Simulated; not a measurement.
What PBE and HSE06 cost for NaAl48N48

The system is a supercell of composition NaAl48N48 with a charge of +1 per cell. A run at the HSE06 level (97 atoms, 1×1×1 k mesh) took 25 s, on one NVIDIA H100 GPU and 4 threads of an AMD EPYC 7R13 (Zen 3). Every run below took under a minute.

Cell: 97 atoms, edges of 9.341, 10.787 and 9.967 Å, angles of 90°, 10.35 Å³ per atom. Single points with forces, populations and analysis of states, computed with an electronic-structure code. Settings: no spin polarisation. Each one ran with one NVIDIA H100 GPU and 4 threads of an AMD EPYC 7R13 (Zen 3).

Method  Basis        k mesh         Gap (eV)  Largest force (eV/Å)  Wall time  Notes
PBE     PAW, 420 eV  1×1×1 shifted  5.06      0.076                 3.5 s      symmetry off
PBEsol  PAW, 420 eV  1×1×1          4.04      0.076                 3.1 s
r²SCAN  PAW, 500 eV  1×1×1 shifted  5.71      0.129                 6.3 s      symmetry off
HSE06   PAW, 420 eV  1×1×1          5.50      0.193                 25 s

No ratio to PBE is drawn for r²SCAN or HSE06, since the runs differ in settings. From PBEsol to HSE06 the gap goes from 4.04 to 5.50 eV.

The HSE06 run was launched with:
    dft run in.yaml --threads 4 --pin off --max-ram 42750MiB --runs-dir r --events-out ev --progress --plain --backend cuda --devices 0, --max-vram 37GiB

Each time is the wall time of a single run on a host shared with other jobs, which makes it rough. Other jobs may have used the GPU too. The program was a development build of December 2026, and later builds may differ in speed. Gaps lie between the cell's highest filled and lowest empty level on the k mesh. The results hold for the settings shown, and need not be converged.
